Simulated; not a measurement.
# BNH2Se at 2 levels of theory: results, times and hardware

BNH2Se (SMILES BN=[Se]) has 5 atoms, and is taken here as neutral and with spin multiplicity 1. A run at the r²SCAN-D4/def2-SVP level (70 basis functions) took 1.4 s, on 1 thread of an Arm Neoverse V1. Every run below took under ten seconds.

Neighbour distances: N–Se 1.66 Å, B–N 1.32 Å, B–H 1.17 Å. Single points, computed with an electronic-structure code. Each run used 1 thread of an Arm Neoverse V1.

| Method | Basis | Energy (hartree) | Wall time | Notes |
| --- | --- | --- | --- | --- |
| r²SCAN-D4 | def2-SVP (70 functions) | −2481.89698 | 1.4 s | no search from other starts |
| HF | STO-3G (30 functions) | −2452.77443 | 0.16 s |  |

No cost ratio is given, since the runs differ in settings.

The r²SCAN-D4/def2-SVP run was launched with `dft run input.yaml --threads 1 --pin off --max-ram 2610MiB --events-out events.jsonl --progress --plain --runs-dir runs`.

Times are wall-clock times, each measured once on a host shared with other jobs, which makes it rough. The times of the program are those of a development build of December 2026. Unless noted, its times include a search for a lower state from other starts. The results hold for the settings shown, and need not be converged.
